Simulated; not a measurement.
The cost of calculations on CH6OSiSn

CH6OSiSn has 10 atoms, and is taken here as neutral and with spin multiplicity 1. A run at the CCSD(T)/def2-SVP level (102 basis functions) took 8.7 s, on 2 threads of an Arm Neoverse V2. Every run below took under ten seconds.

Neighbour distances include: Sn–Si 3.07 Å, Sn–O 2.45 Å, Sn–C 2.31 Å, Si–O 1.75 Å. Single points, run with an electronic-structure code. Settings: core potential. Each one ran with 2 threads of an Arm Neoverse V2.

Method   Basis                       Energy (hartree)  Correlation energy (hartree)  HOMO–LUMO gap (eV)  Dipole (D)  Wall time  Notes
PBE0     def2-TZVPD (230 functions)  −620.57412        –                             4.36                1.26        8.1 s      also forces
MP2      def2-TZVPP (238 functions)  −619.46197        −0.86235                      –                   –           6.0 s      11 frozen orbitals
CCSD(T)  def2-SVP (102 functions)    −618.94406        −0.59651                      –                   –           8.7 s      11 frozen orbitals

No ratio to PBE0/def2-TZVPD is drawn for MP2/def2-TZVPP or CCSD(T)/def2-SVP, since the runs differ in settings.

The CCSD(T)/def2-SVP run was launched with:
    dft run input.yaml --threads 2 --pin off --max-ram 4350MiB --events-out events.jsonl --progress --plain --runs-dir runs

Times are wall-clock times, each measured once on a shared host, where other jobs can slow it. The program was a development build of December 2026, and later builds may differ in speed. Unless noted, its times include a search for a lower state from other starts. Results belong to these settings; their convergence is not shown here.
